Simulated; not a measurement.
The cost of calculations on CH5Cl2GaO

CH5Cl2GaO has 10 atoms, and is taken here as neutral and with spin multiplicity 1. A run at the r²SCAN-D4/def2-SVP level (121 basis functions) finished in 2.8 s, on 2 threads of an Arm Neoverse V1. Every run below took under ten seconds.

Neighbour distances include: Ga–Cl 2.09 to 2.54 Å, Ga–O 2.22 Å, Ga–C 2.02 Å, C–Cl 1.83 Å. Single points, computed with an electronic-structure code. Each run used 2 threads of an Arm Neoverse V1.

Method     Basis                     Energy (hartree)  HOMO–LUMO gap (eV)  Wall time  Notes
r²SCAN-D4  def2-SVP (121 functions)  −2960.89768       6.14                2.8 s      no search from other starts
HF         STO-3G (51 functions)     −2924.26351       –                   0.30 s

No ratio is drawn from the two times, since the runs differ in settings.

The r²SCAN-D4/def2-SVP run was launched with:
    dft run input.yaml --threads 2 --pin off --max-ram 5220MiB --events-out events.jsonl --progress --plain --runs-dir runs

Times are wall-clock times, each measured once on a host shared with other jobs, which makes it rough. The program was a development build of December 2026, and later builds may differ in speed. Unless noted, its times include a search for a lower state from other starts. The results hold for the settings shown, and need not be converged.
